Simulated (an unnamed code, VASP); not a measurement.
# Timings for CdGaO3: PBEsol and r²SCAN

The system is a crystal of composition CdGaO3. A run at the r²SCAN level (10 atoms, 7×7×7 k mesh) finished in 14 min in VASP, with 1 MPI rank on an Intel Xeon Platinum 8259CL (Cascade Lake).

Cell: 10 atoms, space group R-3c, edges of 5.316 Å, angles of 60.5°, 10.73 Å³ per atom. Single point with forces and stress, computed with VASP 6.6.1. Settings: plane waves to 520 eV with PAW (Cd, Ga_d, O); a 7×7×7 k mesh; no spin polarisation. r²SCAN took 14 min with 1 MPI rank on an Intel Xeon Platinum 8259CL (Cascade Lake). Result: no gap, pressure 6.6 GPa, largest force 0.852 eV/Å.

The forces show that the atoms are well away from equilibrium. The time of r²SCAN includes a first step with PBE, which took 3.3 min.

Another cell: 10 atoms, space group R-3c, edges of 5.432, 5.432 and 6.448 Å, angles of 114.9°, 114.9° and 60°, 14.40 Å³ per atom. Single point with forces and stress, run with the unnamed code. Settings: plane waves to 420 eV with PAW; a 4×4×4 k mesh; no spin polarisation; PBEsol. Result: no gap, pressure 11.0 GPa, largest force 5.949 eV/Å.

The forces show that the atoms are well away from equilibrium.

Each step of the r²SCAN run was launched with `mpirun -np 1 vasp_std > vasp.out`.

Each time is the wall time of a single run on a host shared with other jobs, which makes it rough. The results hold for the settings shown, and need not be converged.
